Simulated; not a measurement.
CH4SbSi at 4 levels of theory: results, times and hardware

CH4SbSi (SMILES C[SiH]=[Sb]) has 7 atoms, and is taken here as neutral and with spin multiplicity 2. A run at the CCSD(T)/def2-SVP level (78 basis functions) finished in 23 s, on 1 thread of an Intel Xeon Platinum 8259CL (Cascade Lake).

Neighbour distances: Si–Sb 2.39 Å, Si–C 1.89 Å, Si–H 1.50 Å, C–H 1.10 Å. Single points, computed with an electronic-structure code. Settings: unrestricted; core potential. Each run used 1 thread of an Intel Xeon Platinum 8259CL (Cascade Lake).

Method   Basis                       Energy (hartree)  Correlation energy (hartree)  Dipole (D)  Wall time  Notes
PBE0     def2-TZVPD (172 functions)  −570.09469        –                             1.82        19 s       also forces
MP2      def2-TZVPP (179 functions)  −569.00888        −0.59987                      –           30 s       10 frozen orbitals
CCSD(T)  def2-SVP (78 functions)     −568.63807        −0.38148                      –           23 s       10 frozen orbitals

No ratio to PBE0/def2-TZVPD is drawn for MP2/def2-TZVPP or CCSD(T)/def2-SVP, since the runs differ in settings. ⟨S²⟩ of the unrestricted determinant reaches 1.27, against 0.75 for a pure spin state.

Another geometry was used too. Neighbour distances: Si–Sb 2.38 Å, Si–C 1.90 Å, Si–H 1.47 Å, C–H 1.09 Å. Single point, run with an electronic-structure code. Settings: def2-SVP (78 functions); unrestricted; no search from other starts; core potential. r²SCAN-D4 took 3.9 s on 1 thread of an Intel Xeon Platinum 8259CL (Cascade Lake). Result: energy −570.14764 hartree.

The CCSD(T)/def2-SVP run was launched with:
    dft run input.yaml --threads 1 --pin off --max-ram 2610MiB --events-out events.jsonl --progress --plain --runs-dir runs

Each time is the wall time of a single run on a host shared with other jobs, which makes it rough. The times of the program are those of a development build of December 2026. Unless noted, its times include a search for a lower state from other starts. Results belong to these settings; their convergence is not shown here.
